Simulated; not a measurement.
# Timings for GeSiH5O: PBE and PBE0

GeSiH5O has 8 atoms, and is taken here as neutral and with spin multiplicity 2. A geometry optimisation at the PBE0/def2-SVP level (89 basis functions) finished in 48 s, on one NVIDIA H100 GPU and 1 thread of an AMD EPYC 7R13 (Zen 3). Every run below took under a minute.

Neighbour distances at the start include: Ge–Si 2.75 Å, Ge–O 1.81 Å, Si–O 1.66 Å, Ge–H 1.48 to 1.52 Å. Geometry optimisation, run with an electronic-structure code. Settings: def2-SVP (89 functions); unrestricted. PBE0 took 48 s on one NVIDIA H100 GPU and 1 thread of an AMD EPYC 7R13 (Zen 3). Result: energy −2443.84015 hartree, dipole 0.96 D.

Neighbour distances at the start include: Ge–Si 2.71 Å, Ge–O 1.78 Å, Si–O 1.68 Å, Ge–H 1.54 to 1.61 Å. Geometry optimisation, computed with an electronic-structure code. Settings: def2-SVP (89 functions); unrestricted. PBE-D4 took 9.5 s on 4 threads of an Intel Xeon Platinum 8259CL (Cascade Lake). Result: energy −2443.75740 hartree, dipole 0.88 D.

The PBE0 run was launched with `dft run in.yaml --threads 1 --pin off --events-out ev --progress --plain --max-ram 24576MiB --backend cuda --devices 0, --max-vram 18GiB`.

Times are wall-clock times, each measured once on a shared host, where other jobs can slow it. Other jobs may have used the GPU too. The times of the program are those of a development build of December 2026. Unless noted, its times include a search for a lower state from other starts. The results hold for the settings shown, and need not be converged.
